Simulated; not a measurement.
# What PBE and CCSD(T) cost for CH5OSi

CH5OSi (SMILES [CH2-]O[SiH3]) has 8 atoms, and is taken here with a charge of −1 and with spin multiplicity 1. A run at the CCSD(T)/def2-TZVPPD level (210 basis functions) took 50 s, on 2 threads of an Intel Xeon Platinum 8259CL (Cascade Lake).

Neighbour distances: Si–O 1.61 Å, C–O 1.52 Å, Si–H 1.50 to 1.52 Å, C–H 1.11 Å. Single points, run with an electronic-structure code. Settings: def2-TZVPPD (210 functions). Each run used 2 threads of an Intel Xeon Platinum 8259CL (Cascade Lake).

| Method | Energy (hartree) | Correlation energy (hartree) | HOMO–LUMO gap (eV) | Wall time | Notes |
| --- | --- | --- | --- | --- | --- |
| PBE-D4 | −405.56390 | – | – | 3.5 s |  |
| r²SCAN-D4 | −405.75782 | – | – | 4.5 s |  |
| B3LYP-D4 | −405.88836 | – | – | 3.6 s |  |
| PBE0-D4 | −405.59320 | – | 2.89 | 3.4 s |  |
| ωB97M-V | −405.77439 | – | – | 10 s |  |
| CCSD(T) | −405.18571 | −0.62217 | – | 50 s | 7 frozen orbitals |

With matching settings and hardware, r²SCAN-D4 took about 1.3 times as long as PBE-D4, ωB97M-V about 2.9 times and CCSD(T) about 14 times. The highest filled level lies above zero in at least one run, where the extra charge is then held only by the finite basis.

The CCSD(T) run was launched with `dft run in.yaml --threads 2 --pin off --events-out ev --progress --plain --max-ram 4352MiB`.

Each time is the wall time of a single run on a shared host, where other jobs can slow it. The program was a development build of December 2026, and later builds may differ in speed. Unless noted, its times include a search for a lower state from other starts. The results hold for the settings shown, and need not be converged.
